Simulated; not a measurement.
# What PBE and CCSD(T) cost for CFS2

CFS2 (SMILES S=C=S.[F-]) has 4 atoms, and is taken here with a charge of −1 and with spin multiplicity 1. A run at the CCSD(T)/def2-TZVPPD level (179 basis functions) took 25 s, on 2 threads of an Intel Xeon Platinum 8259CL (Cascade Lake).

Neighbour distances: C–S 1.66 Å. No bond of normal length joins F and CS2, which come within 2.76 Å. Single points, run with an electronic-structure code. Settings: def2-TZVPPD (179 functions). Hardware for each run: 2 threads of an Intel Xeon Platinum 8259CL (Cascade Lake).

| Method | Energy (hartree) | Correlation energy (hartree) | HOMO–LUMO gap (eV) | Wall time | Notes |
| --- | --- | --- | --- | --- | --- |
| PBE-D4 | −933.94719 | – | – | 11 s |  |
| r²SCAN-D4 | −934.29011 | – | – | 14 s |  |
| B3LYP-D4 | −934.44455 | – | – | 3.5 s |  |
| PBE0-D4 | −933.97461 | – | 2.94 | 3.4 s |  |
| ωB97M-V | −934.31063 | – | – | 8.0 s |  |
| CCSD(T) | −933.21686 | −0.85473 | – | 25 s | 12 frozen orbitals |

At the same numerical settings on the same kind of machine, r²SCAN-D4 took about 1.3 times as long as PBE-D4, ωB97M-V about 0.76 times and CCSD(T) about 2.4 times. A ratio under one can come from fewer iterations or a quieter host.

The CCSD(T) run was launched with `dft run in.yaml --threads 2 --pin off --events-out ev --progress --plain --max-ram 5222MiB`.

Each time is the wall time of a single run on a shared host, where other jobs can slow it. The times of the program are those of a development build of December 2026. Unless noted, its times include a search for a lower state from other starts. The results hold for the settings shown, and need not be converged.
